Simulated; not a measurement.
# How long does PBE0 take for C2H7BrGe?

C2H7BrGe has 11 atoms, and is taken here as neutral and with spin multiplicity 3, which need not be its ground state. A run at the PBE0-D4/def2-TZVP level (200 basis functions) needed 18 s, on 4 threads of an Arm Neoverse V2.

Neighbour distances: Ge–Br 2.35 Å, Ge–C 1.96 Å, Ge–H 1.54 Å, C–H 1.10 Å. Single points, computed with an electronic-structure code. Settings: def2-TZVP (200 functions); unrestricted; no search from other starts. Each run used 4 threads of an Arm Neoverse V2.

| Method | Energy (hartree) | Wall time | Notes |
| --- | --- | --- | --- |
| PBE-D4 | −4730.64845 | 8.5 s | started from an earlier run |
| r²SCAN-D4 | −4731.38316 | 19 s | started from an earlier run |
| PBE0-D4 | −4730.79942 | 18 s |  |

No ratio to PBE-D4 is drawn for r²SCAN-D4 or PBE0-D4, because of different settings or a start from an earlier run.

The PBE0-D4 run was launched with `dft run in.yaml --threads 4 --pin off --events-out ev --progress --plain --max-ram 3916MiB`.

Each time is the wall time of a single run on a shared host, where other jobs can slow it. The times of the program are those of a development build of December 2026. Results belong to these settings; their convergence is not shown here.
